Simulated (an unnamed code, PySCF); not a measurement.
# Timings for C6H8P2: r²SCAN and more

C6H8P2 (SMILES Pc1ccccc1P) has 16 atoms, and is taken here as neutral and with spin multiplicity 1.

Neighbour distances: C–P 1.82 Å, C–C 1.38 to 1.40 Å, P–H 1.40 Å, C–H 1.08 Å. Single points, computed with the unnamed code. Each one ran with 4 threads of an Arm Neoverse V2.

| Method | Basis | Energy (hartree) | Wall time | Notes |
| --- | --- | --- | --- | --- |
| r²SCAN-D4 | def2-SVP (160 functions) | −915.55913 | 2.2 s | no search from other starts |
| HF | STO-3G (56 functions) | −902.88014 | 0.24 s |  |

No ratio is drawn from the two times, since the runs differ in settings.

Neighbour distances: C–P 1.82 Å, C–C 1.38 to 1.40 Å, P–H 1.40 Å, C–H 1.08 Å. NMR calculation, computed with PySCF 2.14.0 (with in-house routines). Settings: pcSseg-1 (190 functions); density fitting; PBE0. Result: mean C shielding 48.7 ppm, mean H shielding 25.87 ppm, HOMO–LUMO gap 5.70 eV.

The r²SCAN-D4/def2-SVP run was launched with `dft run input.yaml --threads 4 --pin off --max-ram 7830MiB --events-out events.jsonl --progress --plain --runs-dir runs`.

Each time is the wall time of a single run on a host shared with other jobs, which makes it rough. The times of the unnamed code are those of a development build of December 2026. Unless noted, its times include a search for a lower state from other starts. The results hold for the settings shown, and need not be converged.
